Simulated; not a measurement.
# Li5GeP3 at 2 levels of theory: results, times and hardware

The system is a crystal of composition Li5GeP3. A run at the r²SCAN level (18 atoms, 5×5×4 k mesh) needed 2.5 min, on 1 thread of an Arm Neoverse V2.

Cell: 18 atoms, space group Cc, edges of 7.157, 7.157 and 8.548 Å, angles of 107.1°, 107.1° and 48.9°, 17.36 Å³ per atom. Single points with forces, stress, populations and field gradients, computed with an electronic-structure code. Settings: a 5×5×4 k mesh; no spin polarisation. Each run used 1 thread of an Arm Neoverse V2.

| Method | Basis | Gap (eV) | Pressure (GPa) | Largest force (eV/Å) | Wall time | Notes |
| --- | --- | --- | --- | --- | --- | --- |
| PBE | PAW, 420 eV | 0.59 | −0.1 | 0.155 | 85 s | also fields on a grid |
| r²SCAN | PAW, 500 eV | 0.75 | −0.7 | 0.346 | 2.5 min |  |

No cost ratio is given, since the runs differ in settings.

The r²SCAN run was launched with `dft run input.yaml --threads 1 --pin off --max-ram 2560MiB --backend cpu --events-out ev --progress --plain --runs-dir out`.

Each time is the wall time of a single run on a host shared with other jobs, which makes it rough. The program was a development build of December 2026, and later builds may differ in speed. Gaps are read on the k mesh, which can miss the band edges. Results belong to these settings; their convergence is not shown here.
